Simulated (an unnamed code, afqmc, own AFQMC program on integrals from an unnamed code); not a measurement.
# How long does CCSD(T) take for C2H5GeO2?

C2H5GeO2 has 10 atoms, and is taken here as neutral and with spin multiplicity 2. A run at the CCSD(T)/def2-TZVPP level (242 basis functions) needed 12 s in the unnamed code, on one NVIDIA H100 GPU and 1 thread of an AMD EPYC 7R13 (Zen 3).

Neighbour distances include: Ge–O 1.85 Å, C–O 1.21 to 1.33 Å, C–C 1.50 Å, Ge–H 1.55 Å. Single points, computed with the unnamed code. Settings: unrestricted. Each one ran with one NVIDIA H100 GPU and 1 thread of an AMD EPYC 7R13 (Zen 3).

| Method | Basis | Energy (hartree) | Correlation energy (hartree) | Wall time | Notes |
| --- | --- | --- | --- | --- | --- |
| PBE | def2-TZVP (202 functions) | −2306.18615 | – | 3.0 s |  |
| r²SCAN | def2-TZVP (202 functions) | −2306.63526 | – | 4.2 s |  |
| B3LYP | def2-TZVP (202 functions) | −2306.81115 | – | 4.6 s |  |
| PBE0 | def2-TZVP (202 functions) | −2306.24343 | – | 5.0 s |  |
| ωB97M-V | def2-TZVP (202 functions) | −2306.56295 | – | 7.0 s |  |
| B2PLYP | def2-TZVP (202 functions) | −2306.17731 | – | 6.5 s | 18 frozen orbitals |
| MP2 | def2-QZVPP (467 functions) | −2304.85422 | −0.95592 | 8.5 s | 18 frozen orbitals |
| CCSD(T) | def2-TZVPP (242 functions) | −2304.80240 | −0.95684 | 12 s | 18 frozen orbitals |

No ratio to PBE/def2-TZVP is drawn for the higher levels, because of different settings or searches for a lower state.

The geometry is the same as above. Single point, run with afqmc (an in-house AFQMC program). Settings: def2-SVP (113 functions); unrestricted; 29 correlated electrons; integrals made beforehand; AFQMC/CISD (phaseless, with the CISD trial state; statistical error 0.64 millihartree). Result: energy −2304.08468 hartree.

The CCSD(T)/def2-TZVPP run was launched with `dft run in.yaml --threads 1 --pin off --events-out ev --progress --plain --max-ram 24576MiB --backend cuda --devices 0, --max-vram 18GiB`.

Times are wall-clock times, each measured once on a host shared with other jobs, which makes it rough. Other jobs may have used the GPU too. The times of the unnamed code are those of a development build of December 2026. Unless noted, its times include a search for a lower state from other starts. The results hold for the settings shown, and need not be converged.
